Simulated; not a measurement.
# The cost of calculations on C2H6AuBrSi

C2H6AuBrSi (SMILES CC[SiH](Br)[Au]) has 11 atoms, and is taken here as neutral and with spin multiplicity 1. A run at the CCSD(T)/def2-SVP level (140 basis functions) finished in 75 s, on 2 threads of an Arm Neoverse V1. Every run below took under five minutes.

Neighbour distances include: Au–Si 2.32 Å, Si–Br 2.26 Å, Si–C 1.88 Å, C–C 1.53 Å. Single points, run with an electronic-structure code. Settings: core potential. Each one ran with 2 threads of an Arm Neoverse V1.

| Method | Basis | Energy (hartree) | Correlation energy (hartree) | HOMO–LUMO gap (eV) | Dipole (D) | Wall time | Notes |
| --- | --- | --- | --- | --- | --- | --- | --- |
| PBE0 | def2-SVPD (188 functions) | −3078.31727 | – | 4.99 | 2.25 | 11 s | also forces |
| MP2 | def2-TZVPP (292 functions) | −3076.87582 | −1.38721 | – | – | 16 s | 16 frozen orbitals |
| CCSD(T) | def2-SVP (140 functions) | −3076.00837 | −1.03217 | – | – | 75 s | 16 frozen orbitals |

No ratio to PBE0/def2-SVPD is drawn for MP2/def2-TZVPP or CCSD(T)/def2-SVP, since the runs differ in settings.

The CCSD(T)/def2-SVP run was launched with `dft run input.yaml --threads 2 --pin off --max-ram 4350MiB --events-out events.jsonl --progress --plain --runs-dir runs`.

Each time is the wall time of a single run on a host shared with other jobs, which makes it rough. The program was a development build of December 2026, and later builds may differ in speed. Unless noted, its times include a search for a lower state from other starts. Results belong to these settings; their convergence is not shown here.
